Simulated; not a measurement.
# The cost of calculations on Ti2H4O6

Ti2H4O6 has 12 atoms, and is taken here as neutral and with spin multiplicity 1. A run at the CCSD(T)/def2-SVP level (166 basis functions) took 2.0 min, on 4 threads of an Arm Neoverse V2, building on an earlier run. Every run below took under five minutes.

Neighbour distances include: Ti–Ti 2.88 Å, Ti–O 1.75 to 2.25 Å, O–O 1.42 to 1.47 Å, Ti–H 1.68 to 1.69 Å. Single points, run with an electronic-structure code. Settings: no search from other starts; started from an earlier run. Hardware for each run: 4 threads of an Arm Neoverse V2.
- PBE-D4 (def2-TZVP, 300 functions; also forces): 6.0 s; energy −2152.14406 hartree, HOMO–LUMO gap 2.71 eV, dipole 3.36 D
- revPBE-D4 (def2-TZVP, 300 functions): 4.8 s; energy −2152.71389 hartree, HOMO–LUMO gap 2.76 eV
- r²SCAN-D4 (def2-TZVP, 300 functions): 9.5 s; energy −2152.75359 hartree, HOMO–LUMO gap 3.14 eV
- PBE0-D4 (def2-TZVP, 300 functions): 11 s; energy −2152.10604 hartree, HOMO–LUMO gap 5.27 eV
- r²SCAN0-D4 (def2-TZVP, 300 functions): 13 s; energy −2152.57077 hartree, HOMO–LUMO gap 5.57 eV
- CCSD(T) (def2-SVP, 166 functions; 16 frozen orbitals): 2.0 min; energy −2149.59086 hartree, correlation energy −1.87148 hartree

No ratio to PBE-D4/def2-TZVP is drawn for the higher levels, since the runs differ in settings.

The CCSD(T)/def2-SVP run was launched with `dft run in.yaml --threads 4 --pin off --events-out ev --progress --plain --max-ram 4787MiB`.

Each time is the wall time of a single run on a shared host, where other jobs can slow it. The program was a development build of December 2026, and later builds may differ in speed. The results hold for the settings shown, and need not be converged.
